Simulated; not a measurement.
# CHOSSi: results and run times by method

CHOSSi has 5 atoms, and is taken here with a charge of −1 and with spin multiplicity 1. A run at the CCSD(T)/def2-TZVPPD level (193 basis functions) finished in 65 s, on 2 threads of an Arm Neoverse V2. Every run below took under five minutes.

Neighbour distances: Si–S 2.27 Å, Si–C 1.79 Å, C–O 1.17 Å, S–H 1.35 Å. Single points, computed with an electronic-structure code. Settings: def2-TZVPPD (193 functions). Hardware for each run: 2 threads of an Arm Neoverse V2.

| Method | Energy (hartree) | Correlation energy (hartree) | HOMO–LUMO gap (eV) | Wall time | Notes |
| --- | --- | --- | --- | --- | --- |
| PBE-D4 | −801.28637 | – | – | 2.8 s |  |
| r²SCAN-D4 | −801.60474 | – | – | 5.5 s |  |
| B3LYP-D4 | −801.76064 | – | – | 4.3 s |  |
| PBE0-D4 | −801.33015 | – | 3.15 | 3.7 s |  |
| ωB97M-V | −801.64154 | – | – | 13 s |  |
| CCSD(T) | −800.58148 | −0.74291 | – | 65 s | 12 frozen orbitals |

On like hardware and at like settings, r²SCAN-D4 took about 2.0 times as long as PBE-D4, ωB97M-V about 4.5 times and CCSD(T) about 23 times.

The CCSD(T) run was launched with `dft run in.yaml --threads 2 --pin off --events-out ev --progress --plain --max-ram 4352MiB`.

Times are wall-clock times, each measured once on a shared host, where other jobs can slow it. The program was a development build of December 2026, and later builds may differ in speed. Unless noted, its times include a search for a lower state from other starts. The results hold for the settings shown, and need not be converged.
